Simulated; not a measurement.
LiBH2TeS: results and run times by method

LiBH2TeS has 6 atoms, and is taken here as neutral and with spin multiplicity 1. A run at the CCSD(T)/def2-TZVPP level (170 basis functions) needed 79 s, on 2 threads of an Arm Neoverse V1.

Neighbour distances include: Te–S 2.43 Å, B–Te 2.32 Å, Li–Te 2.60 Å, B–S 1.89 Å. Single points, run with an electronic-structure code. Settings: def2-TZVPP (170 functions); core potential. Each one ran with 2 threads of an Arm Neoverse V1.

Method     Energy (hartree)  Correlation energy (hartree)  HOMO–LUMO gap (eV)  Wall time  Notes
PBE-D4     −699.66609        –                             –                   2.7 s
r²SCAN-D4  −699.96061        –                             –                   7.0 s
B3LYP-D4   −700.02791        –                             –                   3.9 s
PBE0-D4    −699.72616        –                             4.25                3.7 s
ωB97M-V    −699.82824        –                             –                   14 s
CCSD(T)    −698.76085        −0.83195                      –                   79 s       10 frozen orbitals

With matching settings and hardware, r²SCAN-D4 took about 2.6 times as long as PBE-D4, ωB97M-V about 5.0 times and CCSD(T) about 29 times.

The CCSD(T) run was launched with:
    dft run in.yaml --threads 2 --pin off --events-out ev --progress --plain --max-ram 4352MiB

Times are wall-clock times, each measured once on a host shared with other jobs, which makes it rough. The program was a development build of December 2026, and later builds may differ in speed. Unless noted, its times include a search for a lower state from other starts. The results hold for the settings shown, and need not be converged.
